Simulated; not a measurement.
What r²SCAN and CCSD(T) cost for C5H7NSe

C5H7NSe (SMILES Cc1cc[se]c1N) has 14 atoms, and is taken here as neutral and with spin multiplicity 1. A run at the CCSD(T)/def2-SVP level (151 basis functions) needed 4.2 min, on 2 threads of an AMD EPYC (Zen 3). Every run below took under five minutes.

Neighbour distances include: C–Se 1.88 to 1.90 Å, C–N 1.39 Å, C–C 1.36 to 1.51 Å, N–H 1.02 Å. Single points, run with an electronic-structure code. Each one ran with 2 threads of an AMD EPYC (Zen 3).

Method   Basis                       Energy (hartree)  Correlation energy (hartree)  Wall time  Notes
MP2      def2-TZVPP (332 functions)  −2649.06917       −1.30118                      78 s       15 frozen orbitals
CCSD(T)  def2-SVP (151 functions)    −2648.35479       −1.16120                      4.2 min    15 frozen orbitals

No cost ratio is given, since the runs differ in settings.

Another geometry was used too. Neighbour distances include: C–Se 1.87 to 1.88 Å, C–N 1.39 Å, C–C 1.35 to 1.50 Å, N–H 1.01 Å. Single point, run with an electronic-structure code. Settings: def2-SVP (151 functions); no search from other starts. r²SCAN-D4 took 9.9 s on 2 threads of an AMD EPYC (Zen 3). Result: energy −2650.40790 hartree, HOMO–LUMO gap 3.95 eV.

The CCSD(T)/def2-SVP run was launched with:
    dft run input.yaml --threads 2 --pin off --max-ram 5220MiB --events-out events.jsonl --progress --plain --runs-dir runs

Times are wall-clock times, each measured once on a shared host, where other jobs can slow it. The program was a development build of December 2026, and later builds may differ in speed. Unless noted, its times include a search for a lower state from other starts. The results hold for the settings shown, and need not be converged.
